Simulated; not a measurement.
# B4SiN3H9 at 2 levels of theory: results, times and hardware

B4SiN3H9 (SMILES BB1NBNBN1[SiH3]) has 17 atoms, and is taken here as neutral and with spin multiplicity 1. A run at the r²SCAN-D4/def2-SVP level (161 basis functions) took 5.1 s, on 2 threads of an Arm Neoverse V2. Every run below took under ten seconds.

Neighbour distances include: Si–N 1.74 Å, B–N 1.41 to 1.45 Å, B–B 1.66 Å, Si–H 1.47 Å. Single points, run with an electronic-structure code. Hardware for each run: 2 threads of an Arm Neoverse V2.
- r²SCAN-D4 (def2-SVP, 161 functions; no search from other starts): 5.1 s; energy −558.30146 hartree, HOMO–LUMO gap 4.76 eV
- HF (STO-3G, 53 functions): 0.36 s; energy −549.87059 hartree

No ratio is drawn from the two times, since the runs differ in settings.

The r²SCAN-D4/def2-SVP run was launched with `dft run input.yaml --threads 2 --pin off --max-ram 5220MiB --events-out events.jsonl --progress --plain --runs-dir runs`.

Each time is the wall time of a single run on a host shared with other jobs, which makes it rough. The program was a development build of December 2026, and later builds may differ in speed. Unless noted, its times include a search for a lower state from other starts. Results belong to these settings; their convergence is not shown here.
